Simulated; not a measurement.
# Timings for CH3OSi: PBE, CCSD(T) and more

CH3OSi has 6 atoms, and is taken here as neutral and with spin multiplicity 2. A run at the CCSD(T)/def2-TZVPP level (146 basis functions) finished in 61 s, on 2 threads of an Arm Neoverse V1. Every run below took under five minutes.

Neighbour distances: Si–C 1.69 Å, O–H 0.96 to 0.97 Å, C–H 1.08 Å. No bond of normal length joins H2O and CHSi, which come within 2.32 Å. Single points, computed with an electronic-structure code. Settings: def2-TZVPP (146 functions); unrestricted. Each one ran with 2 threads of an Arm Neoverse V1.
- PBE-D4: 8.0 s; energy −404.26042 hartree
- r²SCAN-D4: 16 s; energy −404.44811 hartree
- B3LYP-D4: 8.0 s; energy −404.57064 hartree
- PBE0-D4: 8.0 s; energy −404.28612 hartree
- ωB97M-V: 25 s; energy −404.47769 hartree
- CCSD(T) (7 frozen orbitals): 61 s; energy −403.87885 hartree, correlation energy −0.53939 hartree

No ratio to PBE-D4 is drawn for the higher levels, because of different settings or searches for a lower state. ⟨S²⟩ of the unrestricted determinant reaches 1.02, against 0.75 for a pure spin state. The T1 diagnostic reaches 0.048, so coupled cluster is less dependable here than usual.

The CCSD(T) run was launched with `dft run in.yaml --threads 2 --pin off --events-out ev --progress --plain --max-ram 4352MiB`.

Each time is the wall time of a single run on a host shared with other jobs, which makes it rough. The program was a development build of December 2026, and later builds may differ in speed. Unless noted, its times include a search for a lower state from other starts. The results hold for the settings shown, and need not be converged.
